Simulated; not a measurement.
# WH3O3ClF2 at 2 levels of theory: results, times and hardware

WH3O3ClF2 has 10 atoms, and is taken here as neutral and with spin multiplicity 1. A geometry optimisation at the PBE0-D4/def2-SVP level (135 basis functions) finished in 82 s, on 4 threads of an Arm Neoverse V1.

Neighbour distances at the start: W–Cl 2.39 Å, W–F 1.85 Å, W–O 1.94 Å, O–H 1.01 Å. Geometry optimisation, run with an electronic-structure code. Settings: def2-SVP (135 functions); core potential. PBE0-D4 took 82 s on 4 threads of an Arm Neoverse V1. Result: energy −953.63553 hartree, dipole 2.89 D.

Neighbour distances at the start: W–Cl 2.39 Å, W–F 1.85 Å, W–O 1.94 Å, O–H 1.01 Å. Geometry optimisation, run with an electronic-structure code. Settings: def2-SVP (135 functions); core potential. HF took 44 s on 2 threads of an Arm Neoverse V2. Result: energy −950.78047 hartree, dipole 1.96 D.

The PBE0-D4 run was launched with `dft run input.yaml --threads 4 --pin off --max-ram 5120MiB --backend cpu --events-out ev --progress --plain --runs-dir out`.

Times are wall-clock times, each measured once on a shared host, where other jobs can slow it. The times of the program are those of a development build of December 2026. Unless noted, its times include a search for a lower state from other starts. Results belong to these settings; their convergence is not shown here.
